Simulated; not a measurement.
# The cost of calculations on Au12Ga8O12

The system is an interface cell of composition Au12Ga8O12. A relaxation of the atoms at the r²SCAN+rVV10 level (32 atoms, 9×9×1 k mesh) took 10 min, on 6 threads of an Intel Xeon 6975P-C (Granite Rapids).

Starting cell: 32 atoms, edges of 4.975, 4.975 and 29.451 Å, angles of 90°, 90° and 120°. Relaxation of the atoms, computed with an electronic-structure code. Further output: fields on a grid. Settings: plane waves to 500 eV with PAW (an earlier set); a 9×9×1 k mesh; no spin polarisation. r²SCAN+rVV10 took 10 min on 6 threads of an Intel Xeon 6975P-C (Granite Rapids). Result: no gap.

Another structure of this composition, at the start: 32 atoms, edges of 4.998, 4.998 and 29.461 Å, angles of 90°, 90° and 120°. Relaxation of the atoms, run with an electronic-structure code. Settings: plane waves to 420 eV with PAW (an earlier set); a 9×9×1 k mesh; no spin polarisation. PBEsol took 79 s on one NVIDIA H100 GPU and 2 threads of an AMD EPYC 7R13 (Zen 3). Result: no gap.

The r²SCAN+rVV10 run was launched with `dft run input.yaml --threads 6 --pin off --max-ram 17408MiB --backend cpu --events-out ev --progress --plain --runs-dir out`.

Each time is the wall time of a single run on a host shared with other jobs, which makes it rough. Other jobs may have used the GPU too. The program was a development build of December 2026, and later builds may differ in speed. The results hold for the settings shown, and need not be converged.
